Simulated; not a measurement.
# Timings for BaSrBr4: PBEsol and r²SCAN

The system is a crystal of composition BaSrBr4. A relaxation of cell and atoms at the r²SCAN+rVV10 level (6 atoms, 4×4×4 k mesh) finished in 36 s, on 2 threads of an Arm Neoverse V2.

Starting cell: 6 atoms, space group F-43m, edges of 6.500 Å, angles of 60°, 32.37 Å³ per atom. Relaxation of cell and atoms, run with an electronic-structure code. Settings: plane waves to 500 eV with PAW; a 4×4×4 k mesh; no spin polarisation. r²SCAN+rVV10 took 36 s on 2 threads of an Arm Neoverse V2. Result: relaxed volume 33.33 Å³/atom, no gap.

Starting cell: 6 atoms, space group F-43m, edges of 6.864 Å, angles of 60°, 38.11 Å³ per atom. Relaxation of cell and atoms, computed with an electronic-structure code. Settings: plane waves to 420 eV with PAW; a 4×4×4 k mesh; no spin polarisation. PBEsol took 12 s on 2 threads of an Arm Neoverse V2. Result: relaxed volume 32.37 Å³/atom, no gap.

The r²SCAN+rVV10 run was launched with `dft run input.yaml --threads 2 --pin off --max-ram 2211MiB --backend cpu --events-out ev --progress --plain --runs-dir out`.

Times are wall-clock times, each measured once on a shared host, where other jobs can slow it. The program was a development build of December 2026, and later builds may differ in speed. Results belong to these settings; their convergence is not shown here.
